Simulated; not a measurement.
# Timings for C4H3NO: HF and r²SCAN

C4H3NO (SMILES C#CC=NC=O) has 9 atoms, and is taken here as neutral and with spin multiplicity 1. A run at the r²SCAN-D4/def2-SVP level (99 basis functions) needed 1.4 s, on 2 threads of an Intel Xeon. Every run below took under ten seconds.

Neighbour distances: C–O 1.20 Å, C–N 1.26 to 1.34 Å, C–C 1.20 to 1.41 Å, C–H 1.05 to 1.11 Å. Single points, run with an electronic-structure code. Each run used 2 threads of an Intel Xeon.
- r²SCAN-D4 (def2-SVP, 99 functions; no search from other starts): 1.4 s; energy −283.72006 hartree
- HF (STO-3G, 33 functions): 0.23 s; energy −278.75751 hartree

No cost ratio is given, since the runs differ in settings.

The r²SCAN-D4/def2-SVP run was launched with `dft run input.yaml --threads 2 --pin off --max-ram 4350MiB --events-out events.jsonl --progress --plain --runs-dir runs`.

Times are wall-clock times, each measured once on a host shared with other jobs, which makes it rough. The times of the program are those of a development build of December 2026. Unless noted, its times include a search for a lower state from other starts. Results belong to these settings; their convergence is not shown here.
